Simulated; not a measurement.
# How long does HSE06 take for MgLa15O24?

The system is a supercell of composition MgLa15O24 with a charge of +1 per cell. A run at the HSE06 level (40 atoms, 1×1×1 shifted k mesh) finished in 7.1 min, on 8 threads of an Intel Xeon 6975P-C (Granite Rapids), building on an earlier run. Every run below took under ten minutes.

Cell: 40 atoms, edges of 7.881, 7.881 and 12.376 Å, angles of 90°, 90° and 120°, 16.64 Å³ per atom. Single points with forces, run with an electronic-structure code. Settings: a 1×1×1 shifted k mesh; spin-polarised; total moment held. Each one ran with 8 threads of an Intel Xeon 6975P-C (Granite Rapids).
- PBE (plane waves to 550 eV with PAW (an earlier set)): 21 s; gap 0.07 eV, largest force 0.012 eV/Å, net moment 2.00 μB
- r²SCAN (plane waves to 500 eV with PAW (an earlier set)): 37 s; gap 0.10 eV, largest force 0.264 eV/Å, net moment 2.00 μB
- HSE06 (plane waves to 420 eV with PAW (an earlier set); started from an earlier run; also populations, field gradients and analysis of states): 7.1 min; gap 0.55 eV, largest force 1.514 eV/Å, net moment 2.00 μB

No ratio to PBE is drawn for r²SCAN or HSE06, since the runs differ in settings. At one k point in this cell, the results of HSE06 may be off.

The HSE06 run was launched with `dft run input.yaml --threads 8 --pin off --max-ram 19783MiB --backend cpu --events-out ev --progress --plain --runs-dir out`.

Each time is the wall time of a single run on a host shared with other jobs, which makes it rough. The program was a development build of December 2026, and later builds may differ in speed. With spin, its times can include a search for a lower state. Gaps lie between the cell's highest filled and lowest empty level on the k mesh. The 1×1×1 mesh is coarse, and a denser one would cost more. Results belong to these settings; their convergence is not shown here.
